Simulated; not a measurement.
# How long does r²SCAN take for GeSiNH2F2?

GeSiNH2F2 (SMILES F[Si-]1[NH2+][Ge]1[F]) has 7 atoms, and is taken here as neutral and with spin multiplicity 2. A run at the r²SCAN-D4/def2-SVP level (102 basis functions) took 2.0 s, on 2 threads of an Intel Xeon 6975P-C (Granite Rapids). Every run below took under ten seconds.

Neighbour distances include: Ge–Si 2.49 Å, Ge–F 1.85 Å, Ge–N 2.20 Å, Si–F 1.67 Å. Single points, run with an electronic-structure code. Settings: unrestricted. Hardware for each run: 2 threads of an Intel Xeon 6975P-C (Granite Rapids).

| Method | Basis | Energy (hartree) | Wall time | Notes |
| --- | --- | --- | --- | --- |
| r²SCAN-D4 | def2-SVP (102 functions) | −2621.51906 | 2.0 s | no search from other starts |
| HF | STO-3G (44 functions) | −2588.31905 | 0.36 s |  |

No ratio is drawn from the two times, since the runs differ in settings.

The r²SCAN-D4/def2-SVP run was launched with `dft run input.yaml --threads 2 --pin off --max-ram 4350MiB --events-out events.jsonl --progress --plain --runs-dir runs`.

Each time is the wall time of a single run on a host shared with other jobs, which makes it rough. The program was a development build of December 2026, and later builds may differ in speed. Unless noted, its times include a search for a lower state from other starts. Results belong to these settings; their convergence is not shown here.
